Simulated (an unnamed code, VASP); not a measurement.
OsBr2 at 6 levels of theory: results, times and hardware

The system is a slab of composition OsBr2. A run at the HSE06 level (3 atoms, 6×6×1 k mesh) needed 38 s in the unnamed code, on one NVIDIA H100 GPU and 2 threads of an AMD EPYC 7R13 (Zen 3).

Cell: 3 atoms, edges of 3.794, 3.794 and 30.151 Å, angles of 90°, 90° and 120°. Single points with forces, stress and bands on a path, run with the unnamed code. Settings: no spin polarisation.

Method  Basis        k mesh   Gap (eV)  Largest force (eV/Å)  Wall time  Hardware                                            Notes
PBE     PAW, 420 eV  12×12×1  1.21      0.062                 6.3 s      2 threads, AMD EPYC 7R13 (Zen 3)                    also fields on a grid
r²SCAN  PAW, 500 eV  12×12×1  1.67      0.000                 11 s       2 threads, AMD EPYC 7R13 (Zen 3)
HF      PAW, 420 eV  6×6×1    9.47      1.481                 49 s       1 × NVIDIA H100 + 2 threads, AMD EPYC 7R13 (Zen 3)  also fields on a grid
HSE06   PAW, 420 eV  6×6×1    2.83      0.144                 38 s       1 × NVIDIA H100 + 2 threads, AMD EPYC 7R13 (Zen 3)  also fields on a grid
PBE0    PAW, 420 eV  6×6×1    3.58      0.109                 32 s       1 × NVIDIA H100 + 2 threads, AMD EPYC 7R13 (Zen 3)

No ratio to PBE is drawn for r²SCAN, HSE06 or PBE0, since the runs differ in hardware or settings.

Another structure of this composition, at the start: 3 atoms, edges of 3.830, 3.830 and 30.151 Å, angles of 90°, 90° and 120°. Relaxations of the atoms and part of the cell, computed with the unnamed code. Settings: a 12×12×1 k mesh; no spin polarisation. Hardware for each run: one NVIDIA H100 GPU and 2 threads of an AMD EPYC 7R13 (Zen 3).

Method  Basis        Gap (eV)  Wall time  Notes
LDA     PAW, 420 eV  1.15      9.0 s
r²SCAN  PAW, 500 eV  1.67      15 s       also fields on a grid

No cost ratio is given, since the runs differ in settings.

Cell: 3 atoms, edges of 3.794, 3.794 and 30.151 Å, angles of 90°, 90° and 120°. Single points with forces and stress, run with VASP 6.6.1. Settings: plane waves to 520 eV with PAW (Br, Os); no spin polarisation. Each one ran with 1 MPI rank on an Intel Xeon.

Method  k mesh   Gap (eV)  Largest force (eV/Å)  Notes
PBE     12×12×1  1.21      0.019
r²SCAN  12×12×1  1.66      0.059
HSE06   6×6×1    2.82      0.075                 also fields on a grid

The gap is 0.45 eV wider with r²SCAN than with PBE.

The starting cell is the same as just above. Relaxation of the atoms and part of the cell, computed with the unnamed code. Further output: fields on a grid. Settings: plane waves to 420 eV with PAW; a 6×6×1 k mesh; no spin polarisation. HSE06 took 93 s on one NVIDIA H100 GPU and 2 threads of an AMD EPYC 7R13 (Zen 3). Result: gap 2.83 eV.

Each step of the HSE06 (VASP) run was launched with:
    mpirun -np 1 vasp_std > vasp.out

Each time is the wall time of a single run on a host shared with other jobs, which makes it rough. Other jobs may have used the GPU too. The unnamed code was a development build of December 2026, and later builds may differ in speed. Gaps lie between the cell's highest filled and lowest empty level on the k mesh. Results belong to these settings; their convergence is not shown here.
